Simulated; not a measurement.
# GaHO2: results and run times by method

GaHO2 has 4 atoms, and is taken here as neutral and with spin multiplicity 1. A run at the CCSD(T)/def2-TZVPP level (124 basis functions) took 8.0 s, on 4 threads of an Arm Neoverse V1, building on an earlier run. Every run below took under ten seconds.

Neighbour distances: Ga–O 1.88 Å, O–O 1.47 Å, O–H 0.97 Å. Single points, computed with an electronic-structure code. Settings: no search from other starts; started from an earlier run. Each one ran with 4 threads of an Arm Neoverse V1.

| Method | Basis | Energy (hartree) | Correlation energy (hartree) | HOMO–LUMO gap (eV) | Dipole (D) | Wall time | Notes |
| --- | --- | --- | --- | --- | --- | --- | --- |
| LDA | def2-TZVP (116 functions) | −2071.80769 | – | 2.77 | – | 0.40 s |  |
| PBE-D4 | def2-TZVP (116 functions) | −2075.46534 | – | 2.81 | 0.31 | 0.80 s | also forces |
| B97M-V | def2-TZVP (116 functions) | −2075.47820 | – | 3.32 | – | 2.4 s |  |
| r²SCAN-D4 | def2-TZVP (116 functions) | −2075.81277 | – | 3.33 | – | 1.5 s |  |
| PBE0-D4 | def2-TZVP (116 functions) | −2075.48559 | – | 5.27 | – | 0.86 s |  |
| CCSD(T) | def2-TZVPP (124 functions) | −2074.25463 | −0.71301 | – | – | 8.0 s | 11 frozen orbitals |

No ratio to PBE-D4/def2-TZVP is drawn for the higher levels, since the runs differ in settings.

The CCSD(T)/def2-TZVPP run was launched with `dft run in.yaml --threads 4 --pin off --events-out ev --progress --plain --max-ram 3916MiB`.

Each time is the wall time of a single run on a host shared with other jobs, which makes it rough. The times of the program are those of a development build of December 2026. The results hold for the settings shown, and need not be converged.
